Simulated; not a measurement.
The cost of calculations on SnNH2ClF

SnNH2ClF (SMILES [NH2][Sn]([F])[Cl]) has 6 atoms, and is taken here as neutral and with spin multiplicity 4, which need not be its ground state. A run at the PBE-QIDH/x2c-TZVPPall level (192 basis functions) needed 40 s, on 4 threads of an Intel Xeon at 2.8 GHz. Every run below took under a minute.

Neighbour distances: Sn–Cl 2.34 Å, Sn–F 1.93 Å, Sn–N 2.04 Å, N–H 1.02 Å. Single points, computed with an electronic-structure code. Settings: unrestricted. Each run used 4 threads of an Intel Xeon at 2.8 GHz.

Method    Basis                         Energy (hartree)  Dipole (D)  Wall time  Notes
ωB97X     def2-mTZVPP (121 functions)   −830.19267        6.56        15 s       core potential; also forces
PBE-QIDH  x2c-TZVPPall (192 functions)  −6792.72799       –           40 s       25 frozen orbitals

No ratio is drawn from the two times, since the runs differ in settings.

The PBE-QIDH/x2c-TZVPPall run was launched with:
    dft run in.yaml --threads 4 --pin off --events-out ev --progress --plain --max-ram 10444MiB

Each time is the wall time of a single run on a shared host, where other jobs can slow it. The times of the program are those of a development build of December 2026. Unless noted, its times include a search for a lower state from other starts. Results belong to these settings; their convergence is not shown here.
